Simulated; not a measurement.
# ZnGeSi2H2: results and run times by method

ZnGeSi2H2 has 6 atoms, and is taken here as neutral and with spin multiplicity 3, which need not be its ground state. A run at the r²SCAN-D4/def2-SVP level (109 basis functions) finished in 10 s, on 2 threads of an Arm Neoverse V2. Every run below took under a minute.

Neighbour distances: Ge–Si 2.48 Å, Zn–Si 2.54 Å, Si–Si 2.27 Å. No bond of normal length joins ZnGeSi2, H and H, which come within 2.08 Å. Single points, run with an electronic-structure code. Settings: unrestricted. Each run used 2 threads of an Arm Neoverse V2.
- r²SCAN-D4 (def2-SVP, 109 functions; no search from other starts): 10 s; energy −4435.62550 hartree
- HF (STO-3G, 56 functions): 49 s; energy −4381.25150 hartree

No ratio is drawn from the two times, since the runs differ in settings. ⟨S²⟩ of the unrestricted determinant reaches 4.24, against 2.00 for a pure spin state.

The r²SCAN-D4/def2-SVP run was launched with `dft run input.yaml --threads 2 --pin off --max-ram 4350MiB --events-out events.jsonl --progress --plain --runs-dir runs`.

Times are wall-clock times, each measured once on a host shared with other jobs, which makes it rough. The program was a development build of December 2026, and later builds may differ in speed. Unless noted, its times include a search for a lower state from other starts. The results hold for the settings shown, and need not be converged.
